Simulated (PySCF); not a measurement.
# What B3LYP and PBE0 cost for C2H16F2N2S2Si4

C2H16F2N2S2Si4 (SMILES CS[SiH](F)N[SiH3].CS[SiH](F)N[SiH3]) has 28 atoms, and is taken here as neutral and with spin multiplicity 1. An NMR calculation at the PBE0/pcSseg-1 level (326 basis functions) took 2.2 min in PySCF, on 1 thread of an Arm Neoverse V2. Every run below took under five minutes.

Neighbour distances include: Si–S 2.13 Å, Si–F 1.61 to 1.62 Å, C–S 1.82 Å, Si–N 1.70 to 1.75 Å. No bond of normal length joins CH8FNSSi2 and CH8FNSSi2, which come within 2.41 Å. TDDFT calculation with polarisability, run with PySCF 2.14.0 (with in-house routines). Settings: pcseg-1 (272 functions); density fitting; continuum solvent, water. B3LYP (6 singlets and 2 triplets) took 2.0 min on 1 thread of an Arm Neoverse V2. Result: lowest singlet excitation 5.47 eV, HOMO–LUMO gap 6.51 eV.

The geometry is the same as above. NMR calculation with field gradients, run with PySCF 2.14.0 (with in-house routines). Settings: pcSseg-1 (326 functions); density fitting. PBE0 took 2.2 min on 1 thread of an Arm Neoverse V2. Result: mean C shielding 176.0 ppm, mean H shielding 28.16 ppm, HOMO–LUMO gap 6.75 eV.

Each time is the wall time of a single run on a shared host, where other jobs can slow it. Results belong to these settings; their convergence is not shown here.
